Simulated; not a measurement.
Timings for CHAlBF: PBE0 and CCSD(T)

CHAlBF (SMILES [F][Al]1[BH-]=[C+]1) has 5 atoms, and is taken here as neutral and with spin multiplicity 1. A run at the CCSD(T)/def2-TZVPP level (149 basis functions) finished in 59 s, on 1 thread of an AMD EPYC (Zen 3). Every run below took under a minute.

Neighbour distances include: Al–F 1.65 Å, Al–C 1.78 Å, Al–B 2.34 Å, B–C 1.38 Å. Single points, computed with an electronic-structure code. Each run used 1 thread of an AMD EPYC (Zen 3).

Method   Basis                       Energy (hartree)  Correlation energy (hartree)  HOMO–LUMO gap (eV)  Dipole (D)  Wall time  Notes
PBE0     def2-TZVPD (166 functions)  −405.58076        –                             5.01                1.88        12 s       also forces
CCSD(T)  def2-TZVPP (149 functions)  −405.14119        −0.60763                      –                   –           59 s       8 frozen orbitals

No ratio is drawn from the two times, since the runs differ in settings.

The CCSD(T)/def2-TZVPP run was launched with:
    dft run input.yaml --threads 1 --pin off --max-ram 2610MiB --events-out events.jsonl --progress --plain --runs-dir runs

Each time is the wall time of a single run on a shared host, where other jobs can slow it. The times of the program are those of a development build of December 2026. Unless noted, its times include a search for a lower state from other starts. The results hold for the settings shown, and need not be converged.
